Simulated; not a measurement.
# The cost of calculations on C6H16F2N2Zr

C6H16F2N2Zr has 27 atoms, and is taken here as neutral and with spin multiplicity 1. A run at the CCSD(T)/def2-TZVPP level (590 basis functions) finished in 93 s, on one NVIDIA H100 GPU and 10 threads of an AMD EPYC 7R13 (Zen 3). Every run below took under five minutes.

Neighbour distances include: Zr–F 1.92 to 1.93 Å, Zr–N 2.02 to 2.03 Å, Zr–C 3.13 Å, C–N 1.45 Å. Single points, run with an electronic-structure code. Settings: core potential. Hardware for each run: one NVIDIA H100 GPU and 10 threads of an AMD EPYC 7R13 (Zen 3).

| Method | Basis | Energy (hartree) | Correlation energy (hartree) | HOMO–LUMO gap (eV) | Dipole (D) | Wall time | Notes |
| --- | --- | --- | --- | --- | --- | --- | --- |
| LDA | def2-TZVPP (590 functions) | −590.49185 | – | 4.09 | – | 2.3 s |  |
| revPBE-D4 | def2-TZVPP (590 functions) | −594.93588 | – | 4.22 | – | 2.2 s |  |
| B97M-V | def2-TZVPP (590 functions) | −594.94213 | – | 4.73 | – | 3.2 s |  |
| r²SCAN-D4 | def2-TZVPP (590 functions) | −594.75302 | – | 4.65 | 2.90 | 3.1 s | also forces |
| HSE06-D4 | def2-TZVPP (590 functions) | −594.37175 | – | 5.64 | – | 2.6 s |  |
| PBE0-D4 | def2-TZVPP (590 functions) | −594.40329 | – | 6.42 | – | 2.2 s |  |
| r²SCAN0-D4 | def2-TZVPP (590 functions) | −594.64990 | – | 6.74 | – | 2.6 s |  |
| B2PLYP | def2-TZVPP (590 functions) | −594.50565 | – | – | – | 3.6 s | 10 frozen orbitals |
| MP2 | def2-QZVPP (1131 functions) | −593.87863 | −2.53899 | – | – | 7.0 s | 10 frozen orbitals |
| RPA@PBE | def2-TZVPP (590 functions) | −594.88515 | −3.71870 | – | – | 4.5 s | 10 frozen orbitals |
| CCSD(T) | def2-TZVPP (590 functions) | −593.81541 | −2.50550 | – | – | 93 s | 10 frozen orbitals |

No ratio to LDA/def2-TZVPP is drawn for the higher levels, because of different settings or a GPU on a shared host.

The CCSD(T)/def2-TZVPP run was launched with `dft run in.yaml --threads 10 --pin off --events-out ev --progress --plain --max-ram 110592MiB --backend cuda --devices 0, --max-vram 75GiB`.

Each time is the wall time of a single run on a host shared with other jobs, which makes it rough. The times of the program are those of a development build of December 2026. Unless noted, its times include a search for a lower state from other starts. The results hold for the settings shown, and need not be converged.
